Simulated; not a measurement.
# HfPbS3 at 2 levels of theory: results, times and hardware

The system is a crystal of composition HfPbS3. A run at the PBE0 level (20 atoms, 2×6×2 k mesh) needed 8.0 min, on 6 threads of an Intel Xeon Platinum 8375C (Ice Lake). Every run below took under ten minutes.

Cell: 20 atoms, space group Pnma, edges of 9.178, 3.766 and 14.044 Å, angles of 90°, 24.27 Å³ per atom. Single points with forces, stress, DOS, Bader charges, populations and fields on a grid, run with an electronic-structure code. Settings: no spin polarisation. Hardware for each run: 6 threads of an Intel Xeon Platinum 8375C (Ice Lake).

| Method | Basis | k mesh | Gap (eV) | Pressure (GPa) | Largest force (eV/Å) | Wall time | Notes |
| --- | --- | --- | --- | --- | --- | --- | --- |
| r²SCAN | PAW (an earlier set), 500 eV | 4×8×2 | 1.75 | 0.0 | 0.008 | 2.5 min | also bands on a path |
| PBE0 | PAW (an earlier set), 420 eV | 2×6×2 | 2.90 | 0.0 | 0.125 | 8.0 min |  |

No cost ratio is given, since the runs differ in settings.

Starting cell: 20 atoms, space group Pnma, edges of 8.988, 3.739 and 13.924 Å, angles of 90°, 23.40 Å³ per atom. Relaxation of cell and atoms, run with an electronic-structure code. Settings: plane waves to 500 eV with PAW (an earlier set); a 4×8×2 k mesh; no spin polarisation. r²SCAN took 5.6 min on 6 threads of an Intel Xeon Platinum 8375C (Ice Lake). Result: relaxed volume 24.27 Å³/atom, gap 1.75 eV.

The PBE0 run was launched with `dft run input.yaml --threads 6 --pin off --max-ram 14336MiB --backend cpu --events-out ev --progress --plain --runs-dir out`.

Each time is the wall time of a single run on a host shared with other jobs, which makes it rough. The times of the program are those of a development build of December 2026. Gaps are read on the k mesh, which can miss the band edges. Results belong to these settings; their convergence is not shown here.
